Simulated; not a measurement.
# The cost of calculations on CH2SiSn

CH2SiSn has 5 atoms, and is taken here as neutral and with spin multiplicity 1. A run at the r²SCAN-D4/def2-SVP level (68 basis functions) finished in 3.3 s, on 1 thread of an Arm Neoverse N1. Every run below took under ten seconds.

Neighbour distances include: Sn–Si 3.04 Å, Sn–C 2.24 Å, Si–C 1.72 Å, Sn–H 1.95 Å. Single points, computed with an electronic-structure code. Each one ran with 1 thread of an Arm Neoverse N1.
- r²SCAN-D4 (def2-SVP, 68 functions; no search from other starts; core potential): 3.3 s; energy −542.82257 hartree
- HF (STO-3G, 43 functions): 0.97 s; energy −6287.14481 hartree

No cost ratio is given, since the runs differ in settings.

The r²SCAN-D4/def2-SVP run was launched with `dft run input.yaml --threads 1 --pin off --max-ram 2610MiB --events-out events.jsonl --progress --plain --runs-dir runs`.

Times are wall-clock times, each measured once on a shared host, where other jobs can slow it. The program was a development build of December 2026, and later builds may differ in speed. Unless noted, its times include a search for a lower state from other starts. The results hold for the settings shown, and need not be converged.
